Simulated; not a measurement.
C2H4Ca: results and run times by method

C2H4Ca has 7 atoms, and is taken here as neutral and with spin multiplicity 1. A run at the r²SCAN-D4/def2-SVP level (72 basis functions) took 1.8 s, on 1 thread of an Intel Xeon Platinum 8375C (Ice Lake).

Neighbour distances: Ca–C 2.98 to 3.00 Å, C–C 1.34 Å, Ca–H 2.27 to 2.31 Å, C–H 1.08 to 1.11 Å. Single points, run with an electronic-structure code. Hardware for each run: 1 thread of an Intel Xeon Platinum 8375C (Ice Lake).

Method     Basis                    Energy (hartree)  Wall time  Notes
r²SCAN-D4  def2-SVP (72 functions)  −755.87721        1.8 s      no search from other starts
HF         STO-3G (27 functions)    −747.01376        0.16 s

No cost ratio is given, since the runs differ in settings.

The r²SCAN-D4/def2-SVP run was launched with:
    dft run input.yaml --threads 1 --pin off --max-ram 2610MiB --events-out events.jsonl --progress --plain --runs-dir runs

Times are wall-clock times, each measured once on a shared host, where other jobs can slow it. The times of the program are those of a development build of December 2026. Unless noted, its times include a search for a lower state from other starts. Results belong to these settings; their convergence is not shown here.
